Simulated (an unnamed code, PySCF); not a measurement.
# Timings for C6H3NOS: r²SCAN, CCSD(T) and more

C6H3NOS (SMILES N#Cc1cc(=O)ccs1) has 12 atoms, and is taken here as neutral and with spin multiplicity 1. A run at the CCSD(T)/def2-SVP level (145 basis functions) needed 31 s in the unnamed code, on 4 threads of an Arm Neoverse V2.

Neighbour distances include: C–S 1.74 to 1.76 Å, C–O 1.22 Å, C–N 1.16 Å, C–C 1.35 to 1.48 Å. Single points, run with the unnamed code. Hardware for each run: 4 threads of an Arm Neoverse V2.

| Method | Basis | Energy (hartree) | Correlation energy (hartree) | Wall time | Notes |
| --- | --- | --- | --- | --- | --- |
| MP2 | def2-TZVPP (332 functions) | −757.40317 | −1.50468 | 9.6 s | 13 frozen orbitals |
| CCSD(T) | def2-SVP (145 functions) | −756.66313 | −1.31734 | 31 s | 13 frozen orbitals |

No cost ratio is given, since the runs differ in settings.

Another geometry was used too. Neighbour distances include: C–S 1.73 to 1.75 Å, C–O 1.22 Å, C–N 1.14 Å, C–C 1.34 to 1.46 Å. NMR calculation with field gradients and a triplet excitation, computed with PySCF 2.14.0 (with in-house routines). Settings: pcSseg-1 (175 functions); density fitting; PBE0. Result: mean C shielding 43.7 ppm, mean H shielding 24.34 ppm, HOMO–LUMO gap 4.87 eV.

Neighbour distances include: C–S 1.73 to 1.75 Å, C–O 1.22 Å, C–N 1.14 Å, C–C 1.34 to 1.46 Å. Single point, run with the unnamed code. Settings: def2-SVP (145 functions); no search from other starts. r²SCAN-D4 took 2.1 s on 4 threads of an Arm Neoverse V2. Result: energy −757.94774 hartree.

The CCSD(T)/def2-SVP run was launched with `dft run input.yaml --threads 4 --pin off --max-ram 7830MiB --events-out events.jsonl --progress --plain --runs-dir runs`.

Times are wall-clock times, each measured once on a shared host, where other jobs can slow it. The times of the unnamed code are those of a development build of December 2026. Unless noted, its times include a search for a lower state from other starts. Results belong to these settings; their convergence is not shown here.
